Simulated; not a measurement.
# CHBClF at 6 levels of theory: results, times and hardware

CHBClF has 5 atoms, and is taken here as neutral and with spin multiplicity 1. A run at the CCSD(T)/def2-TZVPP level (149 basis functions) needed 33 s, on 2 threads of an Arm Neoverse N1. Every run below took under a minute.

Neighbour distances: C–Cl 1.74 Å, B–F 1.28 Å, B–C 1.39 Å, C–H 1.08 Å. Single points, run with an electronic-structure code. Settings: def2-TZVPP (149 functions). Hardware for each run: 2 threads of an Arm Neoverse N1.
- PBE-D4: 2.1 s; energy −623.29018 hartree
- r²SCAN-D4: 5.0 s; energy −623.54592 hartree
- B3LYP-D4: 2.9 s; energy −623.68466 hartree
- PBE0-D4: 3.0 s; energy −623.33107 hartree, HOMO–LUMO gap 4.82 eV
- ωB97M-V: 8.5 s; energy −623.58872 hartree
- CCSD(T) (8 frozen orbitals): 33 s; energy −622.86392 hartree, correlation energy −0.73320 hartree

With matching settings and hardware, r²SCAN-D4 took about 2.4 times as long as PBE-D4, ωB97M-V about 4.1 times and CCSD(T) about 16 times.

The CCSD(T) run was launched with `dft run in.yaml --threads 2 --pin off --events-out ev --progress --plain --max-ram 4352MiB`.

Each time is the wall time of a single run on a shared host, where other jobs can slow it. The program was a development build of December 2026, and later builds may differ in speed. Unless noted, its times include a search for a lower state from other starts. The results hold for the settings shown, and need not be converged.
